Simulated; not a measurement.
# Timings for C2H2Se: HF and r²SCAN

C2H2Se has 5 atoms, and is taken here as neutral and with spin multiplicity 3, which need not be its ground state. A run at the r²SCAN-D4/def2-SVP level (70 basis functions) finished in 3.3 s, on 2 threads of an Arm Neoverse V1. Every run below took under ten seconds.

Neighbour distances: C–C 1.20 Å, C–H 1.05 Å. No bond of normal length joins C2H2 and Se, which come within 3.11 Å. Single points, run with an electronic-structure code. Settings: unrestricted. Each run used 2 threads of an Arm Neoverse V1.

| Method | Basis | Energy (hartree) | Wall time | Notes |
| --- | --- | --- | --- | --- |
| r²SCAN-D4 | def2-SVP (70 functions) | −2478.40728 | 3.3 s | no search from other starts |
| HF | STO-3G (30 functions) | −2449.37922 | 0.64 s |  |

No cost ratio is given, since the runs differ in settings.

The r²SCAN-D4/def2-SVP run was launched with `dft run input.yaml --threads 2 --pin off --max-ram 4350MiB --events-out events.jsonl --progress --plain --runs-dir runs`.

Times are wall-clock times, each measured once on a host shared with other jobs, which makes it rough. The program was a development build of December 2026, and later builds may differ in speed. Unless noted, its times include a search for a lower state from other starts. The results hold for the settings shown, and need not be converged.
